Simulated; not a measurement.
# Timings for SiPNH3: HF and r²SCAN

SiPNH3 (SMILES [SiH]=[NH+][PH-]) has 6 atoms, and is taken here as neutral and with spin multiplicity 2. A run at the r²SCAN-D4/def2-SVP level (65 basis functions) took 11 s, on 1 thread of an Intel Xeon at 2.5 GHz (Skylake/Cascade Lake). Every run below took under a minute.

Neighbour distances include: P–N 1.68 Å, Si–N 1.74 Å, P–H 1.41 Å, Si–H 1.49 Å. Single points, run with an electronic-structure code. Settings: unrestricted. Each one ran with 1 thread of an Intel Xeon at 2.5 GHz (Skylake/Cascade Lake).

| Method | Basis | Energy (hartree) | Wall time | Notes |
| --- | --- | --- | --- | --- |
| r²SCAN-D4 | def2-SVP (65 functions) | −687.01095 | 11 s | no search from other starts |
| HF | STO-3G (26 functions) | −677.93864 | 2.4 s |  |

No cost ratio is given, since the runs differ in settings. A busy host probably lengthened the runs of r²SCAN-D4/def2-SVP and HF/STO-3G.

The r²SCAN-D4/def2-SVP run was launched with `dft run input.yaml --threads 1 --pin off --max-ram 2610MiB --events-out events.jsonl --progress --plain --runs-dir runs`.

Times are wall-clock times, each measured once on a shared host, where other jobs can slow it. The program was a development build of December 2026, and later builds may differ in speed. Unless noted, its times include a search for a lower state from other starts. The results hold for the settings shown, and need not be converged.
